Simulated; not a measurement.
What PBE and CCSD(T) cost for Si5H2

Si5H2 has 7 atoms, and is taken here as neutral and with spin multiplicity 1. A run at the CCSD(T)/def2-TZVPP level (238 basis functions) finished in 49 s, on 4 threads of an Arm Neoverse V2, building on an earlier run.

Neighbour distances: Si–Si 2.33 Å, Si–H 1.48 Å. Single points, run with an electronic-structure code. Settings: no search from other starts. Hardware for each run: 4 threads of an Arm Neoverse V2.

Method     Basis                       Energy (hartree)  Correlation energy (hartree)  HOMO–LUMO gap (eV)  Wall time  Notes
PBE-D4     def2-TZVP (197 functions)   −1447.95692       –                             2.60                2.0 s      started from an earlier run; also forces
revPBE-D4  def2-TZVP (197 functions)   −1448.41314       –                             2.62                1.8 s      started from an earlier run
r²SCAN-D4  def2-TZVP (197 functions)   −1448.53406       –                             2.83                4.0 s      started from an earlier run
HF         6-31G (69 functions)        −1445.48416       –                             7.72                0.35 s
B3LYP-D4   def2-TZVP (197 functions)   −1448.75894       –                             3.64                2.6 s      started from an earlier run
PBE0-D4    def2-TZVP (197 functions)   −1448.07181       –                             3.98                2.6 s      started from an earlier run
ωB97M-V    def2-TZVP (197 functions)   −1448.55102       –                             7.34                9.0 s      started from an earlier run
MP2        def2-TZVP (197 functions)   −1446.32414       −0.56499                      –                   2.4 s      25 frozen orbitals; started from an earlier run
RPA@PBE    def2-TZVP (197 functions)   −1446.66781       −0.97608                      –                   3.7 s      25 frozen orbitals; started from an earlier run
CCSD(T)    def2-TZVPP (238 functions)  −1446.41746       −0.65774                      –                   49 s       25 frozen orbitals; started from an earlier run

No ratio to PBE-D4/def2-TZVP is drawn for the higher levels, since the runs differ in settings.

The CCSD(T)/def2-TZVPP run was launched with:
    dft run in.yaml --threads 4 --pin off --events-out ev --progress --plain --max-ram 3916MiB

Each time is the wall time of a single run on a shared host, where other jobs can slow it. The program was a development build of December 2026, and later builds may differ in speed. Results belong to these settings; their convergence is not shown here.
